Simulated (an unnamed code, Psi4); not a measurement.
# How long does CCSD(T) take for CrHO3Cl?

CrHO3Cl (SMILES [O]=[Cr](=[O])([OH])[Cl]) has 6 atoms, and is taken here as neutral and with spin multiplicity 1. A run at the CCSD(T)/def2-TZVPP level (213 basis functions) finished in 5.1 min in the unnamed code, on 4 threads of an Arm Neoverse V1.

Neighbour distances: Cr–Cl 2.12 Å, Cr–O 1.54 to 1.73 Å, O–H 0.97 Å. Single points, run with the unnamed code. Each run used 4 threads of an Arm Neoverse V1.

| Method | Basis | Energy (hartree) | Correlation energy (hartree) | HOMO–LUMO gap (eV) | Dipole (D) | Wall time | Notes |
| --- | --- | --- | --- | --- | --- | --- | --- |
| LDA | def2-TZVPP (213 functions) | −1725.92267 | – | 2.87 | – | 1.4 s |  |
| revPBE-D4 | def2-TZVPP (213 functions) | −1730.98557 | – | 2.95 | – | 2.6 s |  |
| B97M-V | def2-TZVPP (213 functions) | −1730.73640 | – | 3.27 | – | 10 s |  |
| r²SCAN-D4 | def2-TZVPP (213 functions) | −1731.04257 | – | 3.20 | 2.30 | 5.5 s | also forces |
| CAM-B3LYP-D4 | def2-TZVPP (213 functions) | −1731.12319 | – | 7.55 | – | 4.3 s |  |
| HSE06-D4 | def2-TZVPP (213 functions) | −1730.50883 | – | 4.35 | – | 3.7 s |  |
| PBE0-D4 | def2-TZVPP (213 functions) | −1730.53307 | – | 5.13 | – | 3.5 s |  |
| PBE-QIDH | def2-TZVPP (213 functions) | −1730.33977 | – | – | – | 8.5 s | 13 frozen orbitals |
| MP2 | def2-QZVPP (364 functions) | −1729.89543 | −1.98179 | – | – | 63 s | 13 frozen orbitals |
| RPA@PBE | def2-TZVPP (213 functions) | −1730.17534 | −2.42059 | – | – | 6.5 s | 13 frozen orbitals |
| CCSD(T) | def2-TZVPP (213 functions) | −1729.62010 | −1.75129 | – | – | 5.1 min | 13 frozen orbitals |

On like hardware and at like settings, PBE-QIDH/def2-TZVPP took about 5.9 times as long as LDA/def2-TZVPP, RPA@PBE/def2-TZVPP about 4.5 times and CCSD(T)/def2-TZVPP about 210 times. No ratio to LDA/def2-TZVPP is drawn for r²SCAN-D4/def2-TZVPP or MP2/def2-QZVPP, since the runs differ in settings.

Neighbour distances: Cr–Cl 2.12 Å, Cr–O 1.54 to 1.73 Å, O–H 0.97 Å. Single points, computed with Psi4 1.11. Settings: density fitting. Each one ran with 2 threads of an Intel Xeon Platinum 8259CL (Cascade Lake).

| Method | Basis | Energy (hartree) | Correlation energy (hartree) | HOMO–LUMO gap (eV) | Dipole (D) | Notes |
| --- | --- | --- | --- | --- | --- | --- |
| PBE-D4 | def2-TZVPP (213 functions) | −1730.59147 | – | 2.93 | 2.26 |  |
| r²SCAN-D4 | def2-TZVPP (213 functions) | −1731.04208 | – | 3.19 | 2.30 |  |
| ωB97M-V | def2-TZVPP (213 functions) | −1730.96554 | – | 9.58 | 2.21 |  |
| MP2 | def2-QZVPP (364 functions) | −1729.89500 | −1.98158 | – | – | 13 frozen orbitals; density fitting for correlation |
| CCSD(T) | def2-TZVPP (213 functions) | −1729.62092 | −1.75230 | – | – | 13 frozen orbitals; density fitting for correlation |

No ratio to PBE-D4/def2-TZVPP is drawn for the higher levels, since the runs differ in settings.

The CCSD(T)/def2-TZVPP (unnamed code) run was launched with `dft run in.yaml --threads 4 --pin off --events-out ev --progress --plain --max-ram 10444MiB`.

Times are wall-clock times, each measured once on a host shared with other jobs, which makes it rough. The unnamed code was a development build of December 2026, and later builds may differ in speed. Unless noted, its times include a search for a lower state from other starts. The results hold for the settings shown, and need not be converged.
